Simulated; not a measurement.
# Ti3Pd: results and run times by method

The system is a crystal of composition Ti3Pd. A relaxation of cell and atoms at the r²SCAN level (4 atoms, 4×4×4 k mesh) took 22 s, on 1 thread of a virtual AMD Turin (Zen 5). Every run below took under a minute.

Starting cell: 4 atoms, space group Fm-3m, edges of 4.609 Å, angles of 60°, 17.30 Å³ per atom. Relaxations of cell and atoms, computed with an electronic-structure code. Settings: a 4×4×4 k mesh; no spin polarisation.

| Method | Basis | Relaxed volume (Å³/atom) | Gap (eV) | Wall time | Hardware |
| --- | --- | --- | --- | --- | --- |
| PBE | PAW, 420 eV | 16.10 | none | 7.7 s | 1 thread, Arm Neoverse V1 |
| r²SCAN | PAW, 500 eV | 15.85 | none | 22 s | 1 thread, virtual AMD Turin (Zen 5) |

No cost ratio is given, since the runs differ in hardware and settings.

The r²SCAN run was launched with `dft run input.yaml --threads 1 --pin off --max-ram 3072MiB --backend cpu --events-out ev --progress --plain --runs-dir out`.

Each time is the wall time of a single run on a host shared with other jobs, which makes it rough. The times of the program are those of a development build of December 2026. The results hold for the settings shown, and need not be converged.
